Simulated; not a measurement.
# How long does r²SCAN take for SiN3H3F?

SiN3H3F (SMILES N=N[Si](N)F) has 8 atoms, and is taken here as neutral and with spin multiplicity 2. A run at the r²SCAN-D4/def2-SVP level (89 basis functions) finished in 1.5 s, on 2 threads of an Intel Xeon 6975P-C (Granite Rapids).

Neighbour distances: Si–F 1.60 Å, Si–N 1.64 to 1.70 Å, N–N 1.30 Å, N–H 1.01 to 1.02 Å. Single points, run with an electronic-structure code. Settings: unrestricted. Each one ran with 2 threads of an Intel Xeon 6975P-C (Granite Rapids).

| Method | Basis | Energy (hartree) | Wall time | Notes |
| --- | --- | --- | --- | --- |
| r²SCAN-D4 | def2-SVP (89 functions) | −554.92169 | 1.5 s | no search from other starts |
| HF | STO-3G (32 functions) | −546.50908 | 0.18 s |  |

No ratio is drawn from the two times, since the runs differ in settings. ⟨S²⟩ of the unrestricted determinant reaches 0.95, against 0.75 for a pure spin state.

The r²SCAN-D4/def2-SVP run was launched with `dft run input.yaml --threads 2 --pin off --max-ram 4350MiB --events-out events.jsonl --progress --plain --runs-dir runs`.

Each time is the wall time of a single run on a shared host, where other jobs can slow it. The times of the program are those of a development build of December 2026. Unless noted, its times include a search for a lower state from other starts. The results hold for the settings shown, and need not be converged.
